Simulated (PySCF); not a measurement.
# How long does B3LYP take for C5H6O2S?

C5H6O2S (SMILES CC1=CC=CS1(=O)=O) has 14 atoms, and is taken here as neutral and with spin multiplicity 1. An NMR calculation at the B3LYP/6-31++G** level (184 basis functions) finished in 33 s in PySCF, on 1 thread of an Arm Neoverse V1. Every run below took under a minute.

Neighbour distances: S–O 1.44 Å, C–S 1.80 to 1.81 Å, C–C 1.33 to 1.47 Å, C–H 1.07 to 1.09 Å. NMR calculations with field gradients, run with PySCF 2.14.0 (with in-house routines). Settings: density fitting.

| Method | Basis | Mean C shielding (ppm) | Mean H shielding (ppm) | HOMO–LUMO gap (eV) | Wall time | Hardware | Notes |
| --- | --- | --- | --- | --- | --- | --- | --- |
| B3LYP | 6-31++G** (184 functions) | 89.2 | 27.65 | 4.79 | 33 s | 1 thread, Arm Neoverse V1 | also a triplet excitation and fields on a grid |
| PBE0 | pcSseg-1 (173 functions) | 73.2 | 27.31 | 5.23 | 16 s | 1 thread, Intel Xeon 6975P-C (Granite Rapids) |  |

No cost ratio is given, since the runs differ in hardware and settings.

Each time is the wall time of a single run on a shared host, where other jobs can slow it. Results belong to these settings; their convergence is not shown here.
